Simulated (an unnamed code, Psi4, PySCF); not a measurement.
# Timings for C4H8Cl2: PBE, CCSD(T) and more

C4H8Cl2 (SMILES CCC(Cl)CCl) has 14 atoms, and is taken here as neutral and with spin multiplicity 1. A run at the CCSD(T)/def2-TZVPP level (320 basis functions) took 8.5 s in the unnamed code, on one NVIDIA H100 GPU and 2 threads of an AMD EPYC 7R13 (Zen 3).

Neighbour distances: C–Cl 1.77 to 1.79 Å, C–C 1.51 to 1.52 Å, C–H 1.09 to 1.10 Å. Single points, run with the unnamed code. Each run used one NVIDIA H100 GPU and 2 threads of an AMD EPYC 7R13 (Zen 3).

| Method | Basis | Energy (hartree) | Correlation energy (hartree) | HOMO–LUMO gap (eV) | Dipole (D) | Wall time | Notes |
| --- | --- | --- | --- | --- | --- | --- | --- |
| BLYP-D4 | def2-TZVPP (320 functions) | −1077.66028 | – | 6.34 | – | 9.5 s |  |
| revPBE-D4 | def2-TZVPP (320 functions) | −1077.55643 | – | 6.42 | – | 11 s |  |
| B97M-V | def2-TZVPP (320 functions) | −1077.50485 | – | 7.13 | – | 10 s |  |
| r²SCAN-D4 | def2-TZVPP (320 functions) | −1077.58102 | – | 6.99 | 3.06 | 9.5 s | also forces |
| HSE06-D4 | def2-TZVPP (320 functions) | −1077.22661 | – | 8.09 | – | 13 s |  |
| LC-ωPBE | def2-TZVPP (320 functions) | −1077.39285 | – | 14.08 | – | 8.5 s |  |
| PBE0-D4 | def2-TZVPP (320 functions) | −1077.25276 | – | 8.89 | – | 11 s |  |
| PBE-QIDH | def2-TZVPP (320 functions) | −1077.05722 | – | – | – | 7.0 s | 14 frozen orbitals |
| MP2 | def2-QZVPP (608 functions) | −1076.41310 | −1.16238 | – | – | 6.0 s | 14 frozen orbitals |
| RPA@PBE | def2-TZVPP (320 functions) | −1076.94583 | −1.78969 | – | – | 8.0 s | 14 frozen orbitals |
| CCSD(T) | def2-TZVPP (320 functions) | −1076.41434 | −1.19631 | – | – | 8.5 s | 14 frozen orbitals |

No ratio to BLYP-D4/def2-TZVPP is drawn for the higher levels, because of different settings or a GPU on a shared host.

Another geometry was used too. Neighbour distances: C–Cl 1.78 to 1.80 Å, C–C 1.51 to 1.52 Å, C–H 1.09 Å. Single points, run with Psi4 1.11. Settings: 6-31G* (108 functions).

| Method | Energy (hartree) | Correlation energy (hartree) | HOMO–LUMO gap (eV) | Dipole (D) | Notes |
| --- | --- | --- | --- | --- | --- |
| PBE | −1077.00502 | – | 6.33 | 0.71 |  |
| r²SCAN | −1077.44780 | – | 6.90 | 0.76 | also forces |
| HF | −1075.09733 | – | 16.66 | 0.76 | also forces |
| B3LYP | −1077.63885 | – | 8.39 | 0.70 |  |
| B2PLYP | −1077.10549 | – | – | – | 14 frozen orbitals; density fitting for correlation |
| MP2 | −1075.87607 | −0.77874 | – | – | 14 frozen orbitals |

No ratio to PBE is drawn for the higher levels, because of different hardware or settings or possibly different loads on the hosts.

Another geometry was used too. Neighbour distances: C–Cl 1.78 to 1.79 Å, C–C 1.52 to 1.53 Å, C–H 1.09 Å. Single points, computed with PySCF 2.14.0. Settings: 6-31G* (108 functions). Hardware for each run: 1 thread of an Intel Xeon at 2.7 GHz.

| Method | Energy (hartree) | Correlation energy (hartree) | HOMO–LUMO gap (eV) | Dipole (D) | Notes |
| --- | --- | --- | --- | --- | --- |
| PBE | −1077.00166 | – | 6.38 | 3.14 |  |
| r²SCAN | −1077.44468 | – | 6.97 | 3.31 |  |
| B3LYP | −1077.63553 | – | 8.41 | 3.19 |  |
| B2PLYP | −1077.10240 | – | – | – | 14 frozen orbitals |
| CCSD(T) | −1075.96718 | −0.87305 | – | – | 14 frozen orbitals |

The CCSD(T)/def2-TZVPP run was launched with `dft run in.yaml --threads 2 --pin off --events-out ev --progress --plain --max-ram 32768MiB --backend cuda --devices 0, --max-vram 18GiB`.

Times are wall-clock times, each measured once on a shared host, where other jobs can slow it. Other jobs may have used the GPU too. The unnamed code was a development build of December 2026, and later builds may differ in speed. Unless noted, its times include a search for a lower state from other starts. The results hold for the settings shown, and need not be converged.
